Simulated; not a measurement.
# C10H18 at 11 levels of theory: results, times and hardware

C10H18 (SMILES CC1=CCC(C(C)C)CC1) has 28 atoms, and is taken here as neutral and with spin multiplicity 1. A run at the CCSD(T)/def2-TZVPP level (562 basis functions) finished in 2.8 min, on one NVIDIA H100 GPU and 4 threads of an AMD EPYC 7R13 (Zen 3). Every run below took under five minutes.

Neighbour distances: C–C 1.33 to 1.53 Å, C–H 1.09 to 1.10 Å. Single points, run with an electronic-structure code. Each run used one NVIDIA H100 GPU and 4 threads of an AMD EPYC 7R13 (Zen 3).

| Method | Basis | Energy (hartree) | Correlation energy (hartree) | HOMO–LUMO gap (eV) | Dipole (D) | Wall time | Notes |
| --- | --- | --- | --- | --- | --- | --- | --- |
| LDA | def2-TZVPP (562 functions) | −388.34789 | – | 5.15 | – | 7.5 s |  |
| BLYP-D4 | def2-TZVPP (562 functions) | −391.86300 | – | 5.21 | – | 11 s |  |
| B97M-V | def2-TZVPP (562 functions) | −392.06904 | – | 5.71 | – | 14 s |  |
| r²SCAN-D4 | def2-TZVPP (562 functions) | −391.80766 | – | 5.67 | 0.36 | 14 s | also forces |
| HSE06-D4 | def2-TZVPP (562 functions) | −391.55912 | – | 6.53 | – | 16 s |  |
| PBE0-D4 | def2-TZVPP (562 functions) | −391.58574 | – | 7.31 | – | 14 s |  |
| r²SCAN0-D4 | def2-TZVPP (562 functions) | −391.78167 | – | 7.60 | – | 17 s |  |
| PBE-QIDH | def2-TZVPP (562 functions) | −391.51476 | – | – | – | 15 s | 10 frozen orbitals |
| MP2 | def2-QZVPP (1110 functions) | −391.13450 | −1.81914 | – | – | 37 s | 10 frozen orbitals |
| RPA@PBE | def2-TZVPP (562 functions) | −392.05033 | −2.84538 | – | – | 15 s | 10 frozen orbitals |
| CCSD(T) | def2-TZVPP (562 functions) | −391.17930 | −1.88150 | – | – | 2.8 min | 10 frozen orbitals |

No ratio to LDA/def2-TZVPP is drawn for the higher levels, because of different settings or a GPU on a shared host. A busy host probably lengthened several of these runs.

The CCSD(T)/def2-TZVPP run was launched with `dft run in.yaml --threads 4 --pin off --events-out ev --progress --plain --max-ram 66560MiB --backend cuda --devices 0, --max-vram 37GiB`.

Times are wall-clock times, each measured once on a host shared with other jobs, which makes it rough. Other jobs may have used the GPU too. The program was a development build of December 2026, and later builds may differ in speed. Unless noted, its times include a search for a lower state from other starts. Results belong to these settings; their convergence is not shown here.
